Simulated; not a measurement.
# Timings for Al47O71I: PBEsol and HSE06

The system is a supercell of composition Al47O71I. A run at the HSE06 level (119 atoms, 1×1×1 shifted k mesh) needed 12 min, on 7 threads of an Arm Neoverse V2.

Starting cell: 119 atoms, edges of 9.548, 9.548 and 13.014 Å, angles of 90°, 90° and 120°, 8.63 Å³ per atom. Relaxation of the atoms, run with an electronic-structure code. Further output: populations. Settings: plane waves to 420 eV with PAW; a 1×1×1 shifted k mesh; no spin polarisation; symmetry off. PBEsol took 8.9 min on 7 threads of an Arm Neoverse V2. Result: gap 1.23 eV.

Cell: 119 atoms, edges of 9.548, 9.548 and 13.014 Å, angles of 90°, 90° and 120°, 8.63 Å³ per atom. Its atoms' positions may differ from those above. Single point with forces, populations and analysis of states, run with an electronic-structure code. Settings: plane waves to 420 eV with PAW; a 1×1×1 shifted k mesh; no spin polarisation; symmetry off. HSE06 took 12 min on 7 threads of an Arm Neoverse V2. Result: gap 2.43 eV, largest force 0.719 eV/Å.

The forces show that the atoms are well away from equilibrium.

The HSE06 run was launched with `dft run in.yaml --threads 7 --pin off --max-ram 26600MiB --runs-dir r --events-out ev --progress --plain`.

Each time is the wall time of a single run on a host shared with other jobs, which makes it rough. The times of the program are those of a development build of December 2026. Gaps lie between the cell's highest filled and lowest empty level on the k mesh. The 1×1×1 mesh is coarse, and a denser one would cost more. Results belong to these settings; their convergence is not shown here.
